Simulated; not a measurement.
# The cost of calculations on C3H9Cl3Ga3N3

C3H9Cl3Ga3N3 has 21 atoms, and is taken here with a charge of +1 and with spin multiplicity 2. A run at the PBE0-D4/def2-TZVP level (495 basis functions) finished in 25 s, on one NVIDIA H100 GPU and 2 threads of an AMD EPYC 7R13 (Zen 3). Every run below took under a minute.

Neighbour distances: Ga–Cl 2.16 Å, Ga–N 1.84 Å, C–N 1.47 Å, C–H 1.11 Å. Single points, computed with an electronic-structure code. Settings: def2-TZVP (495 functions); unrestricted; no search from other starts; density fitting. Each run used one NVIDIA H100 GPU and 2 threads of an AMD EPYC 7R13 (Zen 3).
- PBE-D4 (started from an earlier run): 12 s; energy −7437.52509 hartree
- PBE0-D4: 25 s; energy −7437.75766 hartree
- r²SCAN0-D4 (started from an earlier run): 37 s; energy −7438.88446 hartree

No ratio to PBE-D4 is drawn for PBE0-D4 or r²SCAN0-D4, because of different settings or a start from an earlier run.

The PBE0-D4 run was launched with `dft run in.yaml --threads 2 --pin off --events-out ev --progress --plain --max-ram 32768MiB --backend cuda --devices 0, --max-vram 18GiB`.

Each time is the wall time of a single run on a host shared with other jobs, which makes it rough. Other jobs may have used the GPU too. The program was a development build of December 2026, and later builds may differ in speed. Results belong to these settings; their convergence is not shown here.
